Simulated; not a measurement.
# The cost of calculations on Sc2Si16N24

The system is a supercell of composition Sc2Si16N24 with a charge of −2 per cell. A run at the HSE06 level (42 atoms, 1×1×1 shifted k mesh) took 37 s, on 7 threads of an Arm Neoverse V2.

Starting cell: 42 atoms, edges of 7.625, 7.625 and 8.731 Å, angles of 90°, 90° and 120°, 10.47 Å³ per atom. Relaxation of the atoms, run with an electronic-structure code. Further output: populations. Settings: plane waves to 420 eV with PAW; a 1×1×1 shifted k mesh; no spin polarisation; symmetry off. PBEsol took 14 s on 7 threads of an Arm Neoverse V2. Result: gap 4.43 eV.

Cell: 42 atoms, edges of 7.625, 7.625 and 8.731 Å, angles of 90°, 90° and 120°, 10.47 Å³ per atom. Its atoms' positions may differ from those above. Single point with forces, populations and analysis of states, run with an electronic-structure code. Settings: plane waves to 420 eV with PAW; a 1×1×1 shifted k mesh; no spin polarisation; symmetry off. HSE06 took 37 s on 7 threads of an Arm Neoverse V2. Result: gap 5.98 eV, largest force 0.400 eV/Å.

The HSE06 run was launched with `dft run in.yaml --threads 7 --pin off --max-ram 13300MiB --runs-dir r --events-out ev --progress --plain`.

Each time is the wall time of a single run on a shared host, where other jobs can slow it. The times of the program are those of a development build of December 2026. Gaps lie between the cell's highest filled and lowest empty level on the k mesh. The 1×1×1 mesh is coarse, and a denser one would cost more. The results hold for the settings shown, and need not be converged.
